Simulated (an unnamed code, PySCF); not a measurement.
# The cost of calculations on C3H4BF3O2

C3H4BF3O2 (SMILES BOC1C(F)OC1(F)F) has 13 atoms, and is taken here as neutral and with spin multiplicity 1. A run at the CCSD(T)/def2-SVP level (146 basis functions) finished in 60 s in the unnamed code, on 4 threads of an Arm Neoverse V1.

Neighbour distances include: C–F 1.34 to 1.35 Å, C–O 1.39 to 1.43 Å, B–O 1.36 Å, C–C 1.53 to 1.54 Å. Single points, computed with the unnamed code. Each run used 4 threads of an Arm Neoverse V1.
- MP2 (def2-TZVPP, 335 functions; 9 frozen orbitals): 9.3 s; energy −590.69357 hartree, correlation energy −1.77742 hartree
- CCSD(T) (def2-SVP, 146 functions; 9 frozen orbitals): 60 s; energy −589.66373 hartree, correlation energy −1.46308 hartree

No cost ratio is given, since the runs differ in settings.

Another geometry was used too. Neighbour distances include: C–F 1.34 to 1.35 Å, C–O 1.38 to 1.42 Å, B–O 1.34 Å, C–C 1.55 Å. NMR calculation with field gradients and fields on a grid, run with PySCF 2.14.0 (with in-house routines). Settings: pcSseg-1 (173 functions); density fitting; PBE0. Result: mean C shielding 76.1 ppm, mean H shielding 26.33 ppm, HOMO–LUMO gap 8.44 eV.

Neighbour distances include: C–F 1.34 to 1.35 Å, C–O 1.38 to 1.42 Å, B–O 1.34 Å, C–C 1.55 Å. Single point, run with the unnamed code. Settings: def2-SVP (146 functions); no search from other starts. r²SCAN-D4 took 2.2 s on 4 threads of an Arm Neoverse V1. Result: energy −590.82031 hartree.

The CCSD(T)/def2-SVP run was launched with `dft run input.yaml --threads 4 --pin off --max-ram 7830MiB --events-out events.jsonl --progress --plain --runs-dir runs`.

Times are wall-clock times, each measured once on a shared host, where other jobs can slow it. The unnamed code was a development build of December 2026, and later builds may differ in speed. Unless noted, its times include a search for a lower state from other starts. The results hold for the settings shown, and need not be converged.
